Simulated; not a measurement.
Timings for CH4KNSi: r²SCAN and PBE0

CH4KNSi has 8 atoms, and is taken here as neutral and with spin multiplicity 3, which need not be its ground state. A run at the PBE0/def2-TZVPD level (189 basis functions) finished in 7.5 s, on 2 threads of an AMD EPYC 9R45 (Zen 5). Every run below took under ten seconds.

Neighbour distances include: K–Si 3.08 Å, K–N 2.51 Å, Si–N 1.69 Å, Si–C 1.94 Å. Single point, run with an electronic-structure code. Settings: def2-TZVPD (189 functions); unrestricted. PBE0 took 7.5 s on 2 threads of an AMD EPYC 9R45 (Zen 5). Result: energy −984.24515 hartree.

Another geometry was used too. Neighbour distances include: K–Si 2.93 Å, K–N 2.50 Å, Si–N 1.64 Å, Si–C 1.93 Å. Single point, computed with an electronic-structure code. Settings: def2-SVP (90 functions); unrestricted; no search from other starts. r²SCAN-D4 took 1.8 s on 2 threads of an AMD EPYC 9R45 (Zen 5). Result: energy −984.24588 hartree.

The PBE0/def2-TZVPD run was launched with:
    dft run input.yaml --threads 2 --pin off --max-ram 4350MiB --events-out events.jsonl --progress --plain --runs-dir runs

Each time is the wall time of a single run on a shared host, where other jobs can slow it. The program was a development build of December 2026, and later builds may differ in speed. Unless noted, its times include a search for a lower state from other starts. The results hold for the settings shown, and need not be converged.
